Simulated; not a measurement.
# What PBE and CCSDT(Q) cost for CHP2

CHP2 has 4 atoms, and is taken here with a charge of +1 and with spin multiplicity 5, which need not be its ground state. A run at the CCSDT(Q)/cc-pVDZ level (55 basis functions) took 96 s, on 1 thread of an Arm Neoverse V1.

Neighbour distances: C–P 1.71 Å, C–H 1.10 Å. Single points, run with an electronic-structure code. Each one ran with 1 thread of an Arm Neoverse V1.

| Method | Basis | Energy (hartree) | Correlation energy (hartree) | Wall time | Notes |
| --- | --- | --- | --- | --- | --- |
| LDA | cc-pVDZ (55 functions) | −718.00871 | – | 3.8 s | unrestricted |
| PBE | cc-pVDZ (55 functions) | −720.54987 | – | 9.5 s | unrestricted |
| r²SCAN | cc-pVDZ (55 functions) | −720.84281 | – | 17 s | unrestricted |
| HF | cc-pVDZ (55 functions) | −719.52849 | – | 2.0 s | unrestricted |
| B3LYP | cc-pVDZ (55 functions) | −720.95081 | – | 5.5 s | unrestricted |
| PBE0 | cc-pVDZ (55 functions) | −720.61345 | – | 7.5 s | unrestricted |
| ωB97M-V | cc-pVDZ (55 functions) | −720.85870 | – | 26 s | unrestricted |
| B2PLYP | cc-pVDZ (55 functions) | −720.61483 | – | 6.5 s | 11 frozen orbitals; unrestricted |
| RPA@PBE | cc-pVDZ (55 functions) | −719.98333 | −0.48208 | 16 s | 11 frozen orbitals; unrestricted |
| FIC-NEVPT4(SD)(6,8) | 6-31G (37 functions) | −719.56355 | – | 3.9 s | frozen core; restricted open-shell; no search from other starts |
| CCSD | cc-pVDZ (55 functions) | −719.82591 | −0.29742 | 15 s | 11 frozen orbitals; unrestricted |
| CCSD(T) | cc-pVDZ (55 functions) | −719.83580 | −0.30731 | 17 s | 11 frozen orbitals; unrestricted |
| CCSDT(Q) | cc-pVDZ (55 functions) | −719.83811 | −0.30962 | 96 s | 11 frozen orbitals; unrestricted |

No ratio to PBE/cc-pVDZ is drawn for the higher levels, because of different settings or searches for a lower state. CCSDT(Q)/cc-pVDZ lies 2.31 millihartree below CCSD(T)/cc-pVDZ.

The CCSDT(Q)/cc-pVDZ run was launched with `dft run in.yaml --threads 1 --pin off --events-out ev --progress --plain --max-ram 2393MiB`.

Times are wall-clock times, each measured once on a host shared with other jobs, which makes it rough. The times of the program are those of a development build of December 2026. Unless noted, its times include a search for a lower state from other starts. The results hold for the settings shown, and need not be converged.
